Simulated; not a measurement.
# Timings for C2H5AlO: PBE, CCSD(T) and more

C2H5AlO has 9 atoms, and is taken here as neutral and with spin multiplicity 1. A run at the CCSD(T)/def2-TZVPP level (205 basis functions) finished in 25 s, on 2 threads of an Arm Neoverse V2. Every run below took under a minute.

Neighbour distances: Al–C 2.15 Å, C–O 1.51 Å, O–H 0.97 Å, C–H 1.09 to 1.10 Å. Single points, computed with an electronic-structure code. Settings: def2-TZVPP (205 functions). Each run used 2 threads of an Arm Neoverse V2.

| Method | Energy (hartree) | Correlation energy (hartree) | HOMO–LUMO gap (eV) | Wall time | Notes |
| --- | --- | --- | --- | --- | --- |
| PBE-D4 | −396.48384 | – | – | 2.3 s |  |
| r²SCAN-D4 | −396.68417 | – | – | 4.5 s |  |
| B3LYP-D4 | −396.84046 | – | – | 2.4 s |  |
| PBE0-D4 | −396.51425 | – | 3.57 | 2.7 s |  |
| ωB97M-V | −396.72320 | – | – | 9.0 s |  |
| CCSD(T) | −396.06405 | −0.71040 | – | 25 s | 8 frozen orbitals |

On like hardware and at like settings, r²SCAN-D4 took about 1.9 times as long as PBE-D4, ωB97M-V about 3.9 times and CCSD(T) about 11 times.

The CCSD(T) run was launched with `dft run in.yaml --threads 2 --pin off --events-out ev --progress --plain --max-ram 4352MiB`.

Times are wall-clock times, each measured once on a shared host, where other jobs can slow it. The program was a development build of December 2026, and later builds may differ in speed. Unless noted, its times include a search for a lower state from other starts. Results belong to these settings; their convergence is not shown here.
